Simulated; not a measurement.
# How long does CCSD(T) take for C5H8OSi?

C5H8OSi (SMILES CC1=CC=C[SiH]1O) has 15 atoms, and is taken here as neutral and with spin multiplicity 1. A run at the CCSD(T)/def2-SVP level (142 basis functions) needed 34 s, on 2 threads of an Intel Xeon at 2.7 GHz.

Neighbour distances include: Si–O 1.67 Å, Si–C 1.87 to 1.89 Å, C–C 1.36 to 1.49 Å, Si–H 1.49 Å. Single points, computed with an electronic-structure code. Each one ran with 2 threads of an Intel Xeon at 2.7 GHz.

| Method | Basis | Energy (hartree) | Correlation energy (hartree) | Wall time | Notes |
| --- | --- | --- | --- | --- | --- |
| MP2 | def2-TZVPP (340 functions) | −559.09201 | −1.16161 | 20 s | 11 frozen orbitals |
| CCSD(T) | def2-SVP (142 functions) | −558.55314 | −1.03829 | 34 s | 11 frozen orbitals |

No cost ratio is given, since the runs differ in settings.

Another geometry was used too. Neighbour distances include: Si–O 1.63 Å, Si–C 1.89 to 1.90 Å, C–C 1.34 to 1.49 Å, Si–H 1.45 Å. Single point, run with an electronic-structure code. Settings: def2-SVP (142 functions); no search from other starts. r²SCAN-D4 took 3.3 s on 2 threads of an Intel Xeon at 2.7 GHz. Result: energy −559.59534 hartree, HOMO–LUMO gap 3.20 eV.

The CCSD(T)/def2-SVP run was launched with `dft run input.yaml --threads 2 --pin off --max-ram 5220MiB --events-out events.jsonl --progress --plain --runs-dir runs`.

Times are wall-clock times, each measured once on a shared host, where other jobs can slow it. The times of the program are those of a development build of December 2026. Unless noted, its times include a search for a lower state from other starts. Results belong to these settings; their convergence is not shown here.
